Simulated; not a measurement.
# What PBE and RPA@PBE cost for Nb3H3Se9

Nb3H3Se9 has 15 atoms, and is taken here as neutral and with spin multiplicity 3, which need not be its ground state. A run at the RPA@PBE/def2-SVP level (396 basis functions) took 16 s, on one NVIDIA H100 GPU and 2 threads of an AMD EPYC 7R13 (Zen 3), building on an earlier run. Every run below took under a minute.

Neighbour distances: Nb–Nb 2.88 to 3.25 Å, Nb–Se 2.47 to 2.77 Å, Se–Se 2.46 Å, Se–H 1.49 Å. Single points, run with an electronic-structure code. Settings: unrestricted; no search from other starts; core potential; started from an earlier run. Each run used one NVIDIA H100 GPU and 2 threads of an AMD EPYC 7R13 (Zen 3).

| Method | Basis | Energy (hartree) | Correlation energy (hartree) | Wall time | Notes |
| --- | --- | --- | --- | --- | --- |
| BLYP-D4 | def2-TZVP (570 functions) | −21787.66057 | – | 9.6 s | density fitting |
| PBE-D4 | def2-TZVP (570 functions) | −21784.24611 | – | 8.0 s | density fitting |
| r²SCAN-D4 | def2-TZVP (570 functions) | −21787.36474 | – | 11 s | density fitting |
| PBE0-D4 | def2-TZVP (570 functions) | −21784.77538 | – | 11 s | density fitting |
| r²SCAN0-D4 | def2-TZVP (570 functions) | −21787.11596 | – | 15 s | density fitting |
| PBE-QIDH | def2-TZVP (570 functions) | −21781.67621 | – | 19 s | 81 frozen orbitals; density fitting |
| MP2 | def2-SVP (396 functions) | −21770.38992 | −3.24047 | 20 s | 81 frozen orbitals |
| RPA@PBE | def2-SVP (396 functions) | −21771.43033 | −4.53582 | 16 s | 81 frozen orbitals |

No ratio to PBE-D4/def2-TZVP is drawn for the higher levels, because of different settings or a start from an earlier run. ⟨S²⟩ of the unrestricted determinant reaches 3.06, against 2.00 for a pure spin state.

The RPA@PBE/def2-SVP run was launched with `dft run in.yaml --threads 2 --pin off --events-out ev --progress --plain --max-ram 32768MiB --backend cuda --devices 0, --max-vram 18GiB`.

Each time is the wall time of a single run on a shared host, where other jobs can slow it. Other jobs may have used the GPU too. The program was a development build of December 2026, and later builds may differ in speed. Results belong to these settings; their convergence is not shown here.
